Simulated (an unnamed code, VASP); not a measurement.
# RbBr at 4 levels of theory: results, times and hardware

The system is a periodic cell of composition RbBr. A run at the HSE06 level (2 atoms, 6×6×6 k mesh) finished in 14 min in the unnamed code, on 1 thread of an Arm Neoverse V1.

Cell: 2 atoms, edges of 5.517 Å, angles of 59.8°, 59.05 Å³ per atom. Single points, run with the unnamed code. Settings: a 6×6×6 k mesh; no spin polarisation. Each run used 1 thread of an Arm Neoverse V1.

| Method | Basis | Gap (eV) | Pressure (GPa) | Wall time | Notes |
| --- | --- | --- | --- | --- | --- |
| PBE | PAW, 420 eV | 4.05 | 0.0 | 5.3 s | also forces and stress |
| r²SCAN | PAW, 500 eV | 4.63 | – | 19 s | started from an earlier run; also analysis of states |
| HSE06 | PAW, 420 eV | 5.14 | −0.1 | 14 min | also forces, stress, bands on a path, DOS, populations and fields on a grid |

No ratio to PBE is drawn for r²SCAN or HSE06, since the runs differ in settings. The gap is 1.09 eV wider with HSE06 than with PBE.

The cell is the same as above. Single points with forces and stress, computed with VASP 6.6.1. Settings: plane waves to 520 eV with PAW (Br, Rb_sv); a 6×6×6 k mesh; no spin polarisation.

| Method | Gap (eV) | Pressure (GPa) |
| --- | --- | --- |
| PBE | 4.05 | 0.0 |
| r²SCAN | 4.63 | −0.1 |
| HSE06 | 5.15 | −0.1 |

From PBE to HSE06 the gap goes from 4.05 to 5.15 eV.

Starting cell: 2 atoms, space group F-43m, edges of 5.405 Å, angles of 60°, 55.79 Å³ per atom. Relaxation of cell and atoms, computed with the unnamed code. Further output: fields on a grid. Settings: plane waves to 500 eV with PAW; a 6×6×6 k mesh; no spin polarisation. r²SCAN+rVV10 took 35 s on 2 threads of an AMD EPYC 7R13 (Zen 3). Result: relaxed volume 56.35 Å³/atom, gap 4.52 eV.

The HSE06 (unnamed code) run was launched with `dft run input.yaml --threads 1 --pin off --max-ram 3072MiB --backend cpu --events-out ev --progress --plain --runs-dir out`.

Each time is the wall time of a single run on a host shared with other jobs, which makes it rough. The unnamed code was a development build of December 2026, and later builds may differ in speed. Gaps are read on the k mesh, which can miss the band edges. The results hold for the settings shown, and need not be converged.
